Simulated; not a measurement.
How long does HSE06 take for Ga47AlN48?

The system is a supercell of composition Ga47AlN48 with a charge of +1 per cell. A relaxation of the atoms at the HSE06 level (96 atoms, 1×1×1 shifted k mesh) took 1.7 min, on one NVIDIA GB200 GPU and 8 threads of an Arm Neoverse V2.

Starting cell: 96 atoms, edges of 9.548, 11.025 and 10.371 Å, angles of 90°, 11.37 Å³ per atom. Relaxation of the atoms, run with an electronic-structure code. Further output: populations and analysis of states. Settings: plane waves to 420 eV with PAW; a 1×1×1 shifted k mesh; spin-polarised; symmetry off. HSE06 took 1.7 min on one NVIDIA GB200 GPU and 8 threads of an Arm Neoverse V2. Result: gap 0.31 eV, net moment 1.00 μB.

At one k point in this cell, the results of HSE06 may be off.

Starting cell: 96 atoms, edges of 9.548, 11.025 and 10.371 Å, angles of 90°, 11.37 Å³ per atom. Its atoms' positions may differ from those above. Relaxation of the atoms, computed with an electronic-structure code. Further output: populations. Settings: plane waves to 420 eV with PAW; a 1×1×1 shifted k mesh; spin-polarised; symmetry off. PBEsol took 11 s on one NVIDIA GB300 GPU and 8 threads of an Arm Neoverse V2. Result: gap 0.05 eV, net moment 0.83 μB.

The HSE06 run was launched with:
    dft run in.yaml --threads 8 --pin off --max-ram 118750MiB --runs-dir r --events-out ev --progress --plain --backend cuda --devices 0, --max-vram 170GiB

Each time is the wall time of a single run on a host shared with other jobs, which makes it rough. Other jobs may have used the GPU too. The program was a development build of December 2026, and later builds may differ in speed. With spin, its times can include a search for a lower state. Gaps lie between the cell's highest filled and lowest empty level on the k mesh. Results belong to these settings; their convergence is not shown here.
